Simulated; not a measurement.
# How long does r²SCAN take for C2H8BCaO?

C2H8BCaO has 13 atoms, and is taken here with a charge of +1 and with spin multiplicity 1. A run at the r²SCAN-D4/def2-SVP level (120 basis functions) finished in 2.3 s, on 2 threads of an Arm Neoverse V2.

Neighbour distances include: Ca–C 2.56 Å, Ca–B 2.37 Å, C–O 1.34 Å, B–C 1.51 Å. No bond of normal length joins CH4BCaO and CH4, which come within 2.98 Å. Single points, run with an electronic-structure code. Hardware for each run: 2 threads of an Arm Neoverse V2.

| Method | Basis | Energy (hartree) | Wall time | Notes |
| --- | --- | --- | --- | --- |
| r²SCAN-D4 | def2-SVP (120 functions) | −858.06835 | 2.3 s | no search from other starts |
| HF | STO-3G (41 functions) | −847.43072 | 0.18 s |  |

No ratio is drawn from the two times, since the runs differ in settings.

The r²SCAN-D4/def2-SVP run was launched with `dft run input.yaml --threads 2 --pin off --max-ram 4350MiB --events-out events.jsonl --progress --plain --runs-dir runs`.

Each time is the wall time of a single run on a shared host, where other jobs can slow it. The program was a development build of December 2026, and later builds may differ in speed. Unless noted, its times include a search for a lower state from other starts. The results hold for the settings shown, and need not be converged.
